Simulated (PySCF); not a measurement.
Timings for C8H7F: PBE, PBE0 and more

C8H7F (SMILES FC12C=CC3C=CC1C32) has 16 atoms, and is taken here as neutral and with spin multiplicity 1. An NMR calculation at the PBE0/pcSseg-1 level (188 basis functions) took 33 s in PySCF, on 1 thread of an Arm Neoverse V1.

Neighbour distances: C–F 1.36 Å, C–C 1.33 to 1.55 Å, C–H 1.07 to 1.09 Å. NMR calculations, computed with PySCF 2.14.0 (with in-house routines). Settings: density fitting.

Method    Basis                     Mean C shielding (ppm)  Mean H shielding (ppm)  HOMO–LUMO gap (eV)  Wall time  Hardware                                               Notes
PBE       def2-SVP (161 functions)  98.2                    27.28                   4.47                40 s       1 thread, Intel Xeon Platinum 8488C (Sapphire Rapids)  also field gradients and a triplet excitation
PBE0      pcSseg-1 (188 functions)  87.2                    27.09                   6.49                33 s       1 thread, Arm Neoverse V1                              also field gradients and fields on a grid
mPW1PW91  pcSseg-1 (188 functions)  86.3                    27.15                   6.50                25 s       1 thread, Arm Neoverse V1

No ratio to PBE/def2-SVP is drawn for PBE0/pcSseg-1 or mPW1PW91/pcSseg-1, since the runs differ in hardware and settings.

Each time is the wall time of a single run on a host shared with other jobs, which makes it rough. Results belong to these settings; their convergence is not shown here.
